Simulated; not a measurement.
# The cost of calculations on C63As

The system is a supercell of composition C63As with a charge of +1 per cell. A run at the HSE06 level (64 atoms, 1×1×1 shifted k mesh) took 7.8 s, on one NVIDIA GB300 GPU and 8 threads of an Arm Neoverse V2. Every run below took under ten seconds.

Cell: 64 atoms, edges of 7.108 Å, angles of 90°, 5.61 Å³ per atom. Single points with forces, populations and analysis of states, run with an electronic-structure code. Settings: a 1×1×1 shifted k mesh; no spin polarisation; symmetry off. Each run used one NVIDIA GB300 GPU and 8 threads of an Arm Neoverse V2.

| Method | Basis | Gap (eV) | Largest force (eV/Å) | Wall time |
| --- | --- | --- | --- | --- |
| r²SCAN | PAW, 500 eV | 5.63 | 0.389 | 2.9 s |
| HSE06 | PAW, 420 eV | – | 0.229 | 7.8 s |

No ratio is drawn from the two times, since the runs differ in settings. At one k point in this cell, the results of HSE06 may be off.

The HSE06 run was launched with `dft run in.yaml --threads 8 --pin off --max-ram 118750MiB --runs-dir r --events-out ev --progress --plain --backend cuda --devices 0,`.

Each time is the wall time of a single run on a host shared with other jobs, which makes it rough. Other jobs may have used the GPU too. The program was a development build of December 2026, and later builds may differ in speed. Gaps lie between the cell's highest filled and lowest empty level on the k mesh. The 1×1×1 mesh is coarse, and a denser one would cost more. Results belong to these settings; their convergence is not shown here.
